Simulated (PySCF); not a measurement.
# Timings for B2AsH5: TPSSh and B3LYP

B2AsH5 (SMILES B[AsH]B) has 8 atoms, and is taken here as neutral and with spin multiplicity 1. A run at the B3LYP/aug-cc-pVDZ level (127 basis functions) finished in 23 s in PySCF, on 1 thread of an Arm Neoverse V1.

Neighbour distances: B–As 1.94 Å, As–H 1.51 Å, B–H 1.17 Å. Single points, computed with PySCF 2.14.0.

| Method | Basis | Energy (hartree) | HOMO–LUMO gap (eV) | Dipole (D) | Wall time | Hardware |
| --- | --- | --- | --- | --- | --- | --- |
| B3LYP | aug-cc-pVDZ (127 functions) | −2288.55678 | 5.15 | 0.33 | 23 s | 1 thread, Arm Neoverse V1 |
| TPSSh | 6-31G* (70 functions) | −2288.21069 | 4.79 | 0.37 | 16 s | 1 thread, Arm Neoverse V2 |

No ratio is drawn from the two times, since the runs differ in hardware and settings.

The B3LYP/aug-cc-pVDZ run was launched with `OMP_NUM_THREADS=1 python run.py`.

Times are wall-clock times, each measured once on a host shared with other jobs, which makes it rough. Results belong to these settings; their convergence is not shown here.
